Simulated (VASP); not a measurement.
# C3H4O: results and run times by method

The system is C3H4O in a periodic box. A run at the HSE06-D3(BJ) level (8 atoms, 1×1×1 k mesh) finished in 99 s in VASP, with 4 MPI ranks on an Intel Xeon Platinum 8488C (Sapphire Rapids). Every run below took under five minutes.

Cell: 8 atoms, edges of 14.309, 14.809 and 15.309 Å, angles of 90°. Single points with forces and stress, computed with VASP 6.6.1. Settings: plane waves to 400 eV with PAW (C, H, O); a 1×1×1 k mesh; no spin polarisation; symmetry off. Each run used 4 MPI ranks on an Intel Xeon Platinum 8488C (Sapphire Rapids).
- PBE: 50 s; gap 2.91 eV, largest force 0.024 eV/Å
- HSE06-D3(BJ) (PRECFOCK = Fast): 99 s; gap 4.80 eV, largest force 1.171 eV/Å

No ratio is drawn from the two times, since the runs differ in settings. From PBE to HSE06-D3(BJ) the gap goes from 2.91 to 4.80 eV. The time of HSE06-D3(BJ) includes a first step with PBE, which took 46 s.

Each step of the HSE06-D3(BJ) run was launched with `mpirun -np 4 vasp_gam > vasp.out`.

Times are wall-clock times, each measured once on a shared host, where other jobs can slow it. Gaps lie between the cell's highest filled and lowest empty level on the k mesh. The results hold for the settings shown, and need not be converged.
